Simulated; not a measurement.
# Timings for C2H6O4: r²SCAN and PBE0

C2H6O4 (SMILES OCC(O)(O)O) has 12 atoms, and is taken here as neutral and with spin multiplicity 3, which need not be its ground state. A run at the PBE0/def2-SVPD level (180 basis functions) took 36 s, on 2 threads of an Intel Xeon at 2.5 GHz (Skylake/Cascade Lake). Every run below took under a minute.

Neighbour distances: C–O 1.38 to 1.40 Å, C–C 1.52 Å, O–H 0.96 to 0.97 Å, C–H 1.10 Å. Single point, computed with an electronic-structure code. Settings: def2-SVPD (180 functions); unrestricted. PBE0 took 36 s on 2 threads of an Intel Xeon at 2.5 GHz (Skylake/Cascade Lake). Result: energy −379.80978 hartree.

Another geometry was used too. Neighbour distances: C–O 1.38 to 1.40 Å, C–C 1.54 Å, O–H 0.97 Å, C–H 1.09 Å. Single point, computed with an electronic-structure code. Settings: def2-SVP (114 functions); unrestricted; no search from other starts. r²SCAN-D4 took 12 s on 2 threads of an Intel Xeon at 2.5 GHz (Skylake/Cascade Lake). Result: energy −379.97112 hartree.

The PBE0/def2-SVPD run was launched with `dft run input.yaml --threads 2 --pin off --max-ram 4350MiB --events-out events.jsonl --progress --plain --runs-dir runs`.

Times are wall-clock times, each measured once on a shared host, where other jobs can slow it. The program was a development build of December 2026, and later builds may differ in speed. Unless noted, its times include a search for a lower state from other starts. Results belong to these settings; their convergence is not shown here.
